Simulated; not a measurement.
# How long does CCSD(T) take for C10H16N2NiO2?

C10H16N2NiO2 has 31 atoms, and is taken here as neutral and with spin multiplicity 1. A run at the CCSD(T)/def2-SVP level (307 basis functions) took 37 s, on one NVIDIA H100 GPU and 2 threads of an AMD EPYC 7R13 (Zen 3), building on an earlier run. Every run below took under a minute.

Neighbour distances include: Ni–O 1.87 Å, Ni–N 1.84 Å, C–O 1.29 Å, C–N 1.33 Å. Single points, computed with an electronic-structure code. Settings: no search from other starts. Hardware for each run: one NVIDIA H100 GPU and 2 threads of an AMD EPYC 7R13 (Zen 3).

| Method | Basis | Energy (hartree) | Correlation energy (hartree) | HOMO–LUMO gap (eV) | Dipole (D) | Wall time | Notes |
| --- | --- | --- | --- | --- | --- | --- | --- |
| PBE-D4 | def2-SVP (307 functions) | −2157.43375 | – | 1.63 | – | 20 s | started from an earlier run |
| r²SCAN-D4 | def2-TZVP (575 functions) | −2159.00163 | – | 2.13 | 3.30 | 17 s | density fitting; started from an earlier run; also forces |
| HF | 6-31G (185 functions) | −2153.04798 | – | 10.85 | – | 15 s |  |
| B3LYP-D4 | 6-31G (185 functions) | −2158.79555 | – | 4.06 | – | 20 s |  |
| PBE0-D4 | def2-SVP (307 functions) | −2157.45403 | – | 4.66 | – | 18 s | started from an earlier run |
| B2PLYP | def2-TZVP (575 functions) | −2158.57014 | – | – | – | 35 s | 19 frozen orbitals; density fitting; started from an earlier run; also forces |
| MP2 | def2-TZVP (575 functions) | −2156.86016 | −3.09940 | – | – | 22 s | 19 frozen orbitals; started from an earlier run |
| RPA@PBE | def2-TZVP (575 functions) | −2158.33025 | −4.88946 | – | – | 23 s | 19 frozen orbitals; started from an earlier run |
| CCSD(T) | def2-SVP (307 functions) | −2155.48249 | −2.64088 | – | – | 37 s | 19 frozen orbitals; started from an earlier run |

No ratio to PBE-D4/def2-SVP is drawn for the higher levels, because of different settings or a start from an earlier run. A busy host probably lengthened several of these runs.

The CCSD(T)/def2-SVP run was launched with `dft run in.yaml --threads 2 --pin off --events-out ev --progress --plain --max-ram 32768MiB --backend cuda --devices 0, --max-vram 18GiB`.

Times are wall-clock times, each measured once on a host shared with other jobs, which makes it rough. Other jobs may have used the GPU too. The program was a development build of December 2026, and later builds may differ in speed. Results belong to these settings; their convergence is not shown here.
